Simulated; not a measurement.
CH8AlN2: results and run times by method

CH8AlN2 has 12 atoms, and is taken here with a charge of +1 and with spin multiplicity 1. A run at the r²SCAN-D4/def2-SVP level (100 basis functions) took 0.82 s, on 2 threads of an Intel Xeon 6975P-C (Granite Rapids).

Neighbour distances include: Al–N 1.85 Å, C–N 1.26 Å, Al–H 1.53 to 1.54 Å, N–H 1.02 to 1.16 Å. No bond of normal length joins CH4N and AlNH4, which come within 1.50 Å. Single points, run with an electronic-structure code. Each one ran with 2 threads of an Intel Xeon 6975P-C (Granite Rapids).

Method     Basis                     Energy (hartree)  HOMO–LUMO gap (eV)  Wall time  Notes
r²SCAN-D4  def2-SVP (100 functions)  −394.29273        3.58                0.82 s     no search from other starts
HF         STO-3G (32 functions)     −388.38951        –                   0.10 s

No cost ratio is given, since the runs differ in settings.

The r²SCAN-D4/def2-SVP run was launched with:
    dft run input.yaml --threads 2 --pin off --max-ram 4350MiB --events-out events.jsonl --progress --plain --runs-dir runs

Times are wall-clock times, each measured once on a shared host, where other jobs can slow it. The times of the program are those of a development build of December 2026. Unless noted, its times include a search for a lower state from other starts. The results hold for the settings shown, and need not be converged.
